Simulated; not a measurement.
# Timings for C4H11Ga: PBE, PBE0 and more

C4H11Ga has 16 atoms, and is taken here as neutral and with spin multiplicity 3, which need not be its ground state. A run at the PBE0-D4/def2-TZVP level (238 basis functions) took 11 s, on 4 threads of an Arm Neoverse V1. Every run below took under a minute.

Neighbour distances: Ga–C 2.01 Å, C–C 1.53 to 1.54 Å, Ga–H 1.59 Å, C–H 1.11 to 1.12 Å. Single points, computed with an electronic-structure code. Settings: def2-TZVP (238 functions); unrestricted; no search from other starts. Hardware for each run: 4 threads of an Arm Neoverse V1.
- PBE-D4 (started from an earlier run): 6.0 s; energy −2083.28168 hartree
- r²SCAN-D4 (started from an earlier run): 12 s; energy −2083.68790 hartree
- PBE0-D4: 11 s; energy −2083.34640 hartree

No ratio to PBE-D4 is drawn for r²SCAN-D4 or PBE0-D4, because of different settings or a start from an earlier run.

Another geometry was used too. Neighbour distances: Ga–C 2.05 Å, C–C 1.47 to 1.56 Å, Ga–H 1.55 to 1.57 Å, C–H 1.07 to 1.15 Å. The geometry need not be a minimum. Single point, computed with an electronic-structure code. Settings: STO-3G (49 functions); unrestricted. BCCD(T) (13 frozen orbitals) took 14 s on 4 threads of an Arm Neoverse V2. Result: energy −2057.31807 hartree, correlation energy −0.33105 hartree.

The PBE0-D4/def2-TZVP run was launched with `dft run in.yaml --threads 4 --pin off --events-out ev --progress --plain --max-ram 4787MiB`.

Times are wall-clock times, each measured once on a host shared with other jobs, which makes it rough. The program was a development build of December 2026, and later builds may differ in speed. Unless noted, its times include a search for a lower state from other starts. The results hold for the settings shown, and need not be converged.
